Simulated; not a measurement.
V3 at 8 levels of theory: results, times and hardware

V3 has 3 atoms, and is taken here as neutral and with spin multiplicity 2. A run at the RPA@PBE/def2-TZVP level (135 basis functions) finished in 3.4 s, on 2 threads of an AMD EPYC 9R45 (Zen 5), building on an earlier run. Every run below took under a minute.

Neighbour distances: V–V 1.76 to 2.21 Å. Single points, computed with an electronic-structure code. Settings: unrestricted; no search from other starts. Each run used 2 threads of an AMD EPYC 9R45 (Zen 5).

Method        Basis                      Energy (hartree)  Correlation energy (hartree)  Wall time  Notes
LDA           def2-TZVP (135 functions)  −2825.51743       –                             1.1 s      started from an earlier run
PBE-D4        def2-TZVP (135 functions)  −2831.22012       –                             2.4 s      started from an earlier run
r²SCAN-D4     def2-TZVP (135 functions)  −2831.74084       –                             13 s       started from an earlier run
HF            def2-TZVP (135 functions)  −2828.33207       –                             11 s       started from an earlier run
B3LYP-D4      6-31G (81 functions)       −2831.52252       –                             6.0 s
CAM-B3LYP-D4  def2-TZVP (135 functions)  −2831.83966       –                             8.0 s      started from an earlier run
PBE0-D4       def2-TZVP (135 functions)  −2831.13641       –                             5.5 s      started from an earlier run
RPA@PBE       def2-TZVP (135 functions)  −2830.04744       −2.21198                      3.4 s      15 frozen orbitals; started from an earlier run

No ratio to PBE-D4/def2-TZVP is drawn for the higher levels, because of different settings or a start from an earlier run. ⟨S²⟩ of the unrestricted determinant reaches 6.05, against 0.75 for a pure spin state.

The RPA@PBE/def2-TZVP run was launched with:
    dft run in.yaml --threads 2 --pin off --events-out ev --progress --plain --max-ram 4352MiB

Times are wall-clock times, each measured once on a host shared with other jobs, which makes it rough. The times of the program are those of a development build of December 2026. The results hold for the settings shown, and need not be converged.
